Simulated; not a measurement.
# What PBE and r²SCAN cost for Ca2ZnTe3

The system is a crystal of composition Ca2ZnTe3. A run at the r²SCAN level (6 atoms, 8×8×8 k mesh) took 43 s, on 2 threads of an Arm Neoverse V1.

Cell: 6 atoms, space group I4/mmm, edges of 9.718 Å, angles of 153.8°, 153.8° and 37.4°, 29.78 Å³ per atom. Single points with forces, stress and bands on a path, run with an electronic-structure code. Settings: an 8×8×8 k mesh; no spin polarisation. Hardware for each run: 2 threads of an Arm Neoverse V1.
- PBE (plane waves to 420 eV with PAW): 24 s; gap 0.22 eV, pressure 0.5 GPa, largest force 0.034 eV/Å
- r²SCAN (plane waves to 500 eV with PAW): 43 s; gap 0.61 eV, pressure 0.0 GPa, largest force 0.000 eV/Å

No cost ratio is given, since the runs differ in settings.

The r²SCAN run was launched with `dft run input.yaml --threads 2 --pin off --max-ram 3686MiB --backend cpu --events-out ev --progress --plain --runs-dir out`.

Times are wall-clock times, each measured once on a host shared with other jobs, which makes it rough. The times of the program are those of a development build of December 2026. Gaps are read on the k mesh, which can miss the band edges. The results hold for the settings shown, and need not be converged.
